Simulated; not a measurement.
# HfS3 at 2 levels of theory: results, times and hardware

The system is a crystal of composition HfS3. A relaxation of cell and atoms at the r²SCAN level (4 atoms, 6×6×4 k mesh) took 33 s, on 1 thread of an Arm Neoverse V2. Every run below took under a minute.

Starting cell: 4 atoms, space group P6/mmm, edges of 4.548, 4.548 and 4.800 Å, angles of 90°, 90° and 120°, 21.50 Å³ per atom. Relaxations of cell and atoms, computed with an electronic-structure code. Settings: a 6×6×4 k mesh; no spin polarisation.

| Method | Basis | Relaxed volume (Å³/atom) | Gap (eV) | Wall time | Hardware |
| --- | --- | --- | --- | --- | --- |
| PBE | PAW, 420 eV | 23.05 | none | 7.0 s | 1 thread, Intel Xeon 6975P-C (Granite Rapids) |
| r²SCAN | PAW, 500 eV | 22.78 | none | 33 s | 1 thread, Arm Neoverse V2 |

No cost ratio is given, since the runs differ in hardware and settings.

The r²SCAN run was launched with `dft run input.yaml --threads 1 --pin off --max-ram 3072MiB --backend cpu --events-out ev --progress --plain --runs-dir out`.

Times are wall-clock times, each measured once on a shared host, where other jobs can slow it. The program was a development build of December 2026, and later builds may differ in speed. The results hold for the settings shown, and need not be converged.
